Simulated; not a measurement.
# How long does r²SCAN take for AlSi2H6OF?

AlSi2H6OF (SMILES [F][AlH2-][SiH+]O[SiH3]) has 11 atoms, and is taken here as neutral and with spin multiplicity 1. A run at the r²SCAN-D4/def2-SVP level (112 basis functions) needed 1.0 s, on 2 threads of an Intel Xeon 6975P-C (Granite Rapids). Every run below took under ten seconds.

Neighbour distances include: Al–Si 2.51 Å, Al–F 1.67 Å, Si–O 1.60 to 1.64 Å, Si–H 1.46 to 1.49 Å. Single points, computed with an electronic-structure code. Each one ran with 2 threads of an Intel Xeon 6975P-C (Granite Rapids).

| Method | Basis | Energy (hartree) | HOMO–LUMO gap (eV) | Wall time | Notes |
| --- | --- | --- | --- | --- | --- |
| r²SCAN-D4 | def2-SVP (112 functions) | −999.59726 | 2.48 | 1.0 s | no search from other starts |
| HF | STO-3G (43 functions) | −985.60858 | – | 0.14 s |  |

No ratio is drawn from the two times, since the runs differ in settings.

The r²SCAN-D4/def2-SVP run was launched with `dft run input.yaml --threads 2 --pin off --max-ram 4350MiB --events-out events.jsonl --progress --plain --runs-dir runs`.

Times are wall-clock times, each measured once on a shared host, where other jobs can slow it. The program was a development build of December 2026, and later builds may differ in speed. Unless noted, its times include a search for a lower state from other starts. Results belong to these settings; their convergence is not shown here.
